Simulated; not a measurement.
# Timings for CO3Sn: HF and r²SCAN

CO3Sn (SMILES O=C=[O+][Sn-]=[O]) has 5 atoms, and is taken here as neutral and with spin multiplicity 3, which need not be its ground state. A run at the r²SCAN-D4/def2-SVP level (82 basis functions) took 6.6 s, on 1 thread of an Arm Neoverse V1. Every run below took under a minute.

Neighbour distances: Sn–O 1.86 to 2.35 Å, C–O 1.21 to 1.25 Å. Single points, computed with an electronic-structure code. Settings: unrestricted. Each one ran with 1 thread of an Arm Neoverse V1.

| Method | Basis | Energy (hartree) | Wall time | Notes |
| --- | --- | --- | --- | --- |
| r²SCAN-D4 | def2-SVP (82 functions) | −477.73108 | 6.6 s | no search from other starts; core potential |
| HF | STO-3G (47 functions) | −6222.11823 | 13 s |  |

No cost ratio is given, since the runs differ in settings.

The r²SCAN-D4/def2-SVP run was launched with `dft run input.yaml --threads 1 --pin off --max-ram 2610MiB --events-out events.jsonl --progress --plain --runs-dir runs`.

Times are wall-clock times, each measured once on a shared host, where other jobs can slow it. The times of the program are those of a development build of December 2026. Unless noted, its times include a search for a lower state from other starts. The results hold for the settings shown, and need not be converged.
